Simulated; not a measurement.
# What PBE and PBE0 cost for TcO4

TcO4 has 5 atoms, and is taken here with a charge of −1 and with spin multiplicity 3, which need not be its ground state. A run at the PBE0-D4/def2-TZVPD level (200 basis functions) needed 13 s, on 4 threads of an Arm Neoverse V2.

Neighbour distances: Tc–O 1.72 Å. Single points, computed with an electronic-structure code. Settings: def2-TZVPD (200 functions); unrestricted; no search from other starts; core potential. Hardware for each run: 4 threads of an Arm Neoverse V2.
- PBE-D4 (started from an earlier run): 6.0 s; energy −381.69589 hartree
- r²SCAN-D4 (started from an earlier run): 28 s; energy −381.84164 hartree
- PBE0-D4: 13 s; energy −381.57377 hartree

No ratio to PBE-D4 is drawn for r²SCAN-D4 or PBE0-D4, because of different settings or a start from an earlier run. The highest filled level lies above zero in at least one run, where the extra charge is then held only by the finite basis.

The PBE0-D4 run was launched with `dft run in.yaml --threads 4 --pin off --events-out ev --progress --plain --max-ram 3916MiB`.

Each time is the wall time of a single run on a host shared with other jobs, which makes it rough. The times of the program are those of a development build of December 2026. Results belong to these settings; their convergence is not shown here.
